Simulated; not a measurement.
# The cost of calculations on SnI4

SnI4 has 5 atoms, and is taken here as neutral and with spin multiplicity 3, which need not be its ground state. A run at the PBE0-D4/def2-TZVP level (250 basis functions) finished in 28 s, on 4 threads of an Intel Xeon 6975P-C (Granite Rapids). Every run below took under a minute.

Neighbour distances: Sn–I 2.68 Å. Single points, computed with an electronic-structure code. Settings: def2-TZVP (250 functions); unrestricted; no search from other starts; core potential. Hardware for each run: 4 threads of an Intel Xeon 6975P-C (Granite Rapids).

| Method | Energy (hartree) | Wall time | Notes |
| --- | --- | --- | --- |
| PBE-D4 | −1405.20979 | 11 s | started from an earlier run |
| r²SCAN-D4 | −1405.78973 | 22 s | started from an earlier run |
| PBE0-D4 | −1405.30107 | 28 s |  |

No ratio to PBE-D4 is drawn for r²SCAN-D4 or PBE0-D4, because of different settings or a start from an earlier run.

The PBE0-D4 run was launched with `dft run in.yaml --threads 4 --pin off --events-out ev --progress --plain --max-ram 8704MiB`.

Times are wall-clock times, each measured once on a host shared with other jobs, which makes it rough. The program was a development build of December 2026, and later builds may differ in speed. The results hold for the settings shown, and need not be converged.
